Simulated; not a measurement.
# GeH2SO: results and run times by method

GeH2SO has 5 atoms, and is taken here as neutral and with spin multiplicity 1. A run at the CCSD(T)/def2-TZVPP level (149 basis functions) took 29 s, on 2 threads of an Arm Neoverse V1. Every run below took under a minute.

Neighbour distances include: Ge–S 2.32 Å, Ge–O 2.13 Å, S–O 1.76 Å, Ge–H 1.59 Å. Single points, computed with an electronic-structure code. Settings: def2-TZVPP (149 functions). Hardware for each run: 2 threads of an Arm Neoverse V1.
- PBE-D4: 1.6 s; energy −2551.07526 hartree
- r²SCAN-D4: 3.3 s; energy −2551.55361 hartree
- B3LYP-D4: 2.4 s; energy −2551.70138 hartree
- PBE0-D4: 2.3 s; energy −2551.14954 hartree, HOMO–LUMO gap 4.42 eV
- ωB97M-V: 8.0 s; energy −2551.47156 hartree
- CCSD(T) (15 frozen orbitals): 29 s; energy −2549.62581 hartree, correlation energy −0.70473 hartree

With matching settings and hardware, r²SCAN-D4 took about 2.0 times as long as PBE-D4, ωB97M-V about 4.9 times and CCSD(T) about 17 times.

The CCSD(T) run was launched with `dft run in.yaml --threads 2 --pin off --events-out ev --progress --plain --max-ram 4352MiB`.

Each time is the wall time of a single run on a host shared with other jobs, which makes it rough. The times of the program are those of a development build of December 2026. Unless noted, its times include a search for a lower state from other starts. The results hold for the settings shown, and need not be converged.
